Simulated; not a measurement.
# The cost of calculations on C2H6BKO

C2H6BKO has 11 atoms, and is taken here as neutral and with spin multiplicity 1. A run at the r²SCAN-D4/def2-SVP level (110 basis functions) needed 6.3 s, on 2 threads of an AMD EPYC (Zen 3). Every run below took under ten seconds.

Neighbour distances include: K–O 2.46 Å, K–C 2.69 to 3.48 Å, K–B 2.66 Å, C–O 1.39 Å. Single points, computed with an electronic-structure code. Each run used 2 threads of an AMD EPYC (Zen 3).

| Method | Basis | Energy (hartree) | Wall time | Notes |
| --- | --- | --- | --- | --- |
| r²SCAN-D4 | def2-SVP (110 functions) | −779.49645 | 6.3 s | no search from other starts |
| HF | STO-3G (39 functions) | −769.62995 | 1.1 s |  |

No ratio is drawn from the two times, since the runs differ in settings.

The r²SCAN-D4/def2-SVP run was launched with `dft run input.yaml --threads 2 --pin off --max-ram 4350MiB --events-out events.jsonl --progress --plain --runs-dir runs`.

Times are wall-clock times, each measured once on a shared host, where other jobs can slow it. The program was a development build of December 2026, and later builds may differ in speed. Unless noted, its times include a search for a lower state from other starts. The results hold for the settings shown, and need not be converged.
